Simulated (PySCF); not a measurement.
# How long does PBE0 take for C7H7FS?

C7H7FS (SMILES FCC1=CC(=CS)C=C1) has 16 atoms, and is taken here as neutral and with spin multiplicity 1. A run at the PBE0/def2-SVP level (165 basis functions) took 11 s in PySCF, on 1 thread of an Arm Neoverse V2. Every run below took under a minute.

Neighbour distances include: C–S 1.74 Å, C–F 1.38 Å, C–C 1.35 to 1.49 Å, S–H 1.33 Å. NMR calculation, run with PySCF 2.14.0 (with in-house routines). Settings: pcSseg-1 (195 functions); density fitting; continuum solvent, acetone. ωB97X-D took 38 s on 1 thread of an Arm Neoverse V2. Result: mean C shielding 54.9 ppm, mean H shielding 25.50 ppm, HOMO–LUMO gap 7.95 eV.

The geometry is the same as above. Single point, run with PySCF 2.14.0 (with in-house routines). Settings: def2-SVP (165 functions); density fitting; continuum solvent, acetone. PBE0 took 11 s on 1 thread of an Arm Neoverse V2. Result: energy −767.99429 hartree, HOMO–LUMO gap 4.51 eV, dipole 4.87 D.

Each time is the wall time of a single run on a host shared with other jobs, which makes it rough. The results hold for the settings shown, and need not be converged.
